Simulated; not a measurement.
# Timings for GeS3: PBE, CCSD(T) and more

GeS3 has 4 atoms, and is taken here with a charge of −1 and with spin multiplicity 4, which need not be its ground state. A run at the CCSD(T)/def2-SVPD level (119 basis functions) finished in 31 s, on 4 threads of an Arm Neoverse V1, building on an earlier run. Every run below took under a minute.

Neighbour distances: Ge–S 2.21 to 2.22 Å. Single points, run with an electronic-structure code. Settings: unrestricted; no search from other starts. Each one ran with 4 threads of an Arm Neoverse V1.

| Method | Basis | Energy (hartree) | Correlation energy (hartree) | Wall time | Notes |
| --- | --- | --- | --- | --- | --- |
| PBE-D4 | def2-TZVPD (192 functions) | −3270.89736 | – | 3.6 s | started from an earlier run |
| B97M-V | def2-TZVPD (192 functions) | −3271.00141 | – | 13 s | started from an earlier run |
| r²SCAN-D4 | def2-TZVPD (192 functions) | −3271.61961 | – | 9.5 s | started from an earlier run |
| HF | STO-3G (45 functions) | −3231.15764 | – | 0.40 s |  |
| HSE06-D4 | def2-TZVPD (192 functions) | −3271.00667 | – | 6.5 s | started from an earlier run |
| PBE0-D4 | def2-TZVPD (192 functions) | −3271.02661 | – | 7.5 s | started from an earlier run |
| ωB97X-V | def2-TZVPD (192 functions) | −3271.29810 | – | 38 s | started from an earlier run |
| B2PLYP | def2-TZVPD (192 functions) | −3270.94852 | – | 13 s | 24 frozen orbitals; started from an earlier run |
| MP2 | def2-TZVPD (192 functions) | −3268.77436 | −0.71461 | 7.0 s | 24 frozen orbitals; started from an earlier run |
| RPA@PBE | def2-TZVPD (192 functions) | −3269.18415 | −1.21212 | 5.5 s | 24 frozen orbitals; started from an earlier run |
| CCSD(T) | def2-SVPD (119 functions) | −3268.07304 | −0.67088 | 31 s | 24 frozen orbitals; started from an earlier run |

No ratio to PBE-D4/def2-TZVPD is drawn for the higher levels, because of different settings or a start from an earlier run. The highest filled level lies above zero in at least one run, where the extra charge is then held only by the finite basis.

The CCSD(T)/def2-SVPD run was launched with `dft run in.yaml --threads 4 --pin off --events-out ev --progress --plain --max-ram 3916MiB`.

Times are wall-clock times, each measured once on a host shared with other jobs, which makes it rough. The program was a development build of December 2026, and later builds may differ in speed. Results belong to these settings; their convergence is not shown here.
